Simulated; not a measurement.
CHAlGaSi at 2 levels of theory: results, times and hardware

CHAlGaSi (SMILES [Al][CH][Si][Ga]) has 5 atoms, and is taken here as neutral and with spin multiplicity 2. A run at the r²SCAN-D4/def2-SVP level (87 basis functions) needed 4.2 s, on 2 threads of an Arm Neoverse V1.

Neighbour distances: Ga–Si 2.51 Å, Si–C 1.81 Å, Al–C 1.95 Å, C–H 1.11 Å. Single points, computed with an electronic-structure code. Settings: unrestricted. Each run used 2 threads of an Arm Neoverse V1.

Method     Basis                    Energy (hartree)  Wall time  Notes
r²SCAN-D4  def2-SVP (87 functions)  −2494.84526       4.2 s      no search from other starts
HF         STO-3G (42 functions)    −2463.45448       9.9 s

No ratio is drawn from the two times, since the runs differ in settings. ⟨S²⟩ of the unrestricted determinant reaches 2.37, against 0.75 for a pure spin state.

The r²SCAN-D4/def2-SVP run was launched with:
    dft run input.yaml --threads 2 --pin off --max-ram 4350MiB --events-out events.jsonl --progress --plain --runs-dir runs

Each time is the wall time of a single run on a host shared with other jobs, which makes it rough. The times of the program are those of a development build of December 2026. Unless noted, its times include a search for a lower state from other starts. Results belong to these settings; their convergence is not shown here.
